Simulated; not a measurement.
# Timings for GeSi2H6Cl2: r²SCAN, CCSD(T) and more

GeSi2H6Cl2 (SMILES Cl[SiH2][GeH2][SiH2]Cl) has 11 atoms, and is taken here as neutral and with spin multiplicity 1. A run at the CCSD(T)/def2-SVP level (134 basis functions) needed 28 s, on 2 threads of an Arm Neoverse V2. Every run below took under a minute.

Neighbour distances: Ge–Si 2.38 Å, Si–Cl 2.07 Å, Ge–H 1.54 Å, Si–H 1.49 Å. Single points, computed with an electronic-structure code. Hardware for each run: 2 threads of an Arm Neoverse V2.
- MP2 (def2-TZVPP, 300 functions; 29 frozen orbitals): 16 s; energy −3576.76448 hartree, correlation energy −0.88366 hartree
- CCSD(T) (def2-SVP, 134 functions; 29 frozen orbitals): 28 s; energy −3575.86660 hartree, correlation energy −0.77630 hartree

No cost ratio is given, since the runs differ in settings.

Another geometry was used too. Neighbour distances: Ge–Si 2.34 to 2.35 Å, Si–Cl 2.01 to 2.02 Å, Ge–H 1.51 Å, Si–H 1.46 Å. Single point, computed with an electronic-structure code. Settings: def2-SVP (134 functions); no search from other starts. r²SCAN-D4 took 3.9 s on 2 threads of an Arm Neoverse V2. Result: energy −3579.24169 hartree, HOMO–LUMO gap 5.87 eV.

The CCSD(T)/def2-SVP run was launched with `dft run input.yaml --threads 2 --pin off --max-ram 6090MiB --events-out events.jsonl --progress --plain --runs-dir runs`.

Times are wall-clock times, each measured once on a shared host, where other jobs can slow it. The times of the program are those of a development build of December 2026. Unless noted, its times include a search for a lower state from other starts. The results hold for the settings shown, and need not be converged.
